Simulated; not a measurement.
# The cost of calculations on NaLiCl2

The system is a crystal of composition NaLiCl2. A run at the G₀W₀@PBE level (4 atoms, 4×4×2 k mesh) finished in 4.3 min, on 2 threads of an Arm Neoverse V2.

Cell: 4 atoms, space group P4/mmm, edges of 3.819, 3.819 and 5.398 Å, angles of 90°, 19.68 Å³ per atom. Single points, computed with an electronic-structure code. Settings: no spin polarisation.

| Method | Basis | k mesh | Gap (eV) | Pressure (GPa) | Correlation energy (eV/atom) | Wall time | Hardware | Notes |
| --- | --- | --- | --- | --- | --- | --- | --- | --- |
| PBE | PAW, 420 eV | 6×6×6 | 5.57 | 1.0 | – | 1.7 s | 2 threads, Intel Xeon Platinum 8488C (Sapphire Rapids) | also forces, stress and bands on a path |
| r²SCAN | PAW, 500 eV | 4×4×4 | 6.40 | 0.0 | – | 1.4 s | 4 threads, Arm Neoverse V1 | also forces and stress |
| HSE06 | PAW, 420 eV | 4×4×2 | 6.95 | 0.5 | – | 6.3 s | 4 threads, Arm Neoverse V1 | also forces, stress and fields on a grid |
| HSE06 | PAW, 420 eV | 4×4×4 | 6.95 | 0.4 | – | 19 s | 4 threads, Arm Neoverse V2 | also forces, stress and bands on a path |
| PBE0 | PAW, 420 eV | 4×4×4 | 7.67 | 0.4 | – | 64 s | 2 threads, Arm Neoverse N1 | also forces, stress, bands on a path and fields on a grid |
| RPA@PBE | norm-conserving potentials, 1197 eV | 4×4×2 | – | – | −8.601 | 7.2 min | 1 × NVIDIA H100 + 2 threads, AMD EPYC 7R13 (Zen 3) | response to 229 eV, extrapolated |
| G₀W₀@HSE06 | PAW, 420 eV | 4×4×2 | 8.83 | – | – | 2.6 min | 2 threads, Arm Neoverse V2 | 296 empty bands; screening to 140 eV; contour deformation |
| G₀W₀@LDA | PAW, 420 eV | 4×4×2 | 8.01 | – | – | 54 s | 2 threads, Arm Neoverse V2 | 296 empty bands; screening to 140 eV; contour deformation |
| G₀W₀@PBE | PAW, 420 eV | 4×4×2 | 8.28 | – | – | 4.3 min | 2 threads, Arm Neoverse V2 | 544 empty bands; screening to 210 eV; contour deformation |

No ratio to PBE is drawn for the higher levels, since the runs differ in hardware and settings. The 8.83 eV of G₀W₀@HSE06 is a quasiparticle gap; its starting point has 6.95 eV.

Starting cell: 4 atoms, space group P4/mmm, edges of 3.864, 3.864 and 5.460 Å, angles of 90°, 20.38 Å³ per atom. Relaxation of cell and atoms, run with an electronic-structure code. Further output: fields on a grid. Settings: plane waves to 500 eV with PAW; a 6×6×4 k mesh; no spin polarisation. r²SCAN took 22 s on 2 threads of an Arm Neoverse N1. Result: relaxed volume 19.68 Å³/atom, gap 6.40 eV.

The G₀W₀@PBE run was launched with `dft run input.yaml --threads 2 --pin off --max-ram 3686MiB --backend cpu --events-out ev --progress --plain --runs-dir out`.

Each time is the wall time of a single run on a host shared with other jobs, which makes it rough. Other jobs may have used the GPU too. The times of the program are those of a development build of December 2026. Gaps are read on the k mesh, which can miss the band edges. The results hold for the settings shown, and need not be converged.
